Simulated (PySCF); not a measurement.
# Timings for C6H9FO2: ωB97X-D and PBE0

C6H9FO2 (SMILES CC1OC(F)C12COC2) has 18 atoms, and is taken here as neutral and with spin multiplicity 1. An NMR calculation at the PBE0/pcSseg-1 level (198 basis functions) finished in 36 s in PySCF, on 1 thread of an Arm Neoverse V1. Every run below took under a minute.

Neighbour distances: C–F 1.36 Å, C–O 1.39 to 1.44 Å, C–C 1.51 to 1.54 Å, C–H 1.10 to 1.11 Å. NMR calculations, computed with PySCF 2.14.0 (with in-house routines). Settings: pcSseg-1 (198 functions); density fitting. Each one ran with 1 thread of an Arm Neoverse V1.

| Method | Mean C shielding (ppm) | Mean H shielding (ppm) | HOMO–LUMO gap (eV) | Wall time | Notes |
| --- | --- | --- | --- | --- | --- |
| PBE0 | 114.7 | 27.46 | 8.97 | 36 s | continuum solvent, dichloromethane |
| ωB97X-D | 115.4 | 27.77 | 12.47 | 44 s |  |

No cost ratio is given, since the runs differ in settings.

Each time is the wall time of a single run on a host shared with other jobs, which makes it rough. Results belong to these settings; their convergence is not shown here.
